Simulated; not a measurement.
Timings for Na31Cl33: PBEsol and HSE06

The system is a supercell of composition Na31Cl33 with a charge of −2 per cell. A run at the HSE06 level (64 atoms, 1×1×1 shifted k mesh) took 24 s, on one NVIDIA GB300 GPU and 8 threads of an Arm Neoverse V2. Every run below took under a minute.

Cell: 64 atoms, edges of 11.200 Å, angles of 90°, 21.95 Å³ per atom. Single point with forces, populations and analysis of states, run with an electronic-structure code. Settings: plane waves to 420 eV with PAW; a 1×1×1 shifted k mesh; no spin polarisation; symmetry off. HSE06 took 24 s on one NVIDIA GB300 GPU and 8 threads of an Arm Neoverse V2. Result: gap 5.04 eV, largest force 0.038 eV/Å.

Starting cell: 64 atoms, edges of 11.200 Å, angles of 90°, 21.95 Å³ per atom. Its atoms' positions may differ from those above. Relaxation of the atoms, run with an electronic-structure code. Further output: populations. Settings: plane waves to 420 eV with PAW; a 1×1×1 shifted k mesh; no spin polarisation; symmetry off. PBEsol took 14 s on one NVIDIA GB300 GPU and 8 threads of an Arm Neoverse V2. Result: gap 3.61 eV.

The HSE06 run was launched with:
    dft run in.yaml --threads 8 --pin off --max-ram 118750MiB --runs-dir r --events-out ev --progress --plain --backend cuda --devices 0,

Times are wall-clock times, each measured once on a shared host, where other jobs can slow it. Other jobs may have used the GPU too. The times of the program are those of a development build of December 2026. Gaps lie between the cell's highest filled and lowest empty level on the k mesh. Results belong to these settings; their convergence is not shown here.
